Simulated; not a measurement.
C2H3NSe at 12 levels of theory: results, times and hardware

C2H3NSe (SMILES CN=C=[Se]) has 7 atoms, and is taken here as neutral and with spin multiplicity 1. A run at the CCSD(T)/def2-TZVPP level (183 basis functions) finished in 91 s, on 2 threads of an Arm Neoverse V1. Every run below took under five minutes.

Neighbour distances: C–Se 1.73 Å, C–N 1.17 to 1.40 Å, C–H 1.09 Å. Single points, run with an electronic-structure code. Each one ran with 2 threads of an Arm Neoverse V1.

Method      Basis                       Energy (hartree)  Correlation energy (hartree)  HOMO–LUMO gap (eV)  Dipole (D)  Wall time  Notes
LDA         def2-TZVPP (183 functions)  −2529.77454       –                             4.65                –           1.3 s
revPBE-D4   def2-TZVPP (183 functions)  −2534.14115       –                             4.70                –           2.3 s
B97M-V      def2-TZVPP (183 functions)  −2533.90730       –                             5.18                –           11 s
r²SCAN-D4   def2-TZVPP (183 functions)  −2534.26976       –                             5.14                4.31        6.0 s      also forces
HF          STO-3G (36 functions)       −2503.80011       –                             –                   –           0.15 s     density fitting
HSE06-D4    def2-TZVPP (183 functions)  −2533.91255       –                             5.87                –           3.9 s
PBE0-D4     def2-TZVPP (183 functions)  −2533.91657       –                             6.64                –           3.3 s
r²SCAN0-D4  def2-TZVPP (183 functions)  −2534.24050       –                             6.94                –           6.0 s
B2PLYP      def2-TZVPP (183 functions)  −2533.86910       –                             –                   –           6.0 s      12 frozen orbitals
MP2         def2-QZVPP (350 functions)  −2532.98117       −1.12139                      –                   –           21 s       12 frozen orbitals
RPA@PBE     def2-TZVPP (183 functions)  −2532.97001       −1.21416                      –                   –           5.5 s      12 frozen orbitals
CCSD(T)     def2-TZVPP (183 functions)  −2532.63975       −0.83292                      –                   –           91 s       12 frozen orbitals

On like hardware and at like settings, B2PLYP/def2-TZVPP took about 4.6 times as long as LDA/def2-TZVPP, RPA@PBE/def2-TZVPP about 4.2 times and CCSD(T)/def2-TZVPP about 69 times. No ratio to LDA/def2-TZVPP is drawn for r²SCAN-D4/def2-TZVPP or MP2/def2-QZVPP, since the runs differ in settings.

The CCSD(T)/def2-TZVPP run was launched with:
    dft run in.yaml --threads 2 --pin off --events-out ev --progress --plain --max-ram 4352MiB

Each time is the wall time of a single run on a host shared with other jobs, which makes it rough. The program was a development build of December 2026, and later builds may differ in speed. Unless noted, its times include a search for a lower state from other starts. The results hold for the settings shown, and need not be converged.
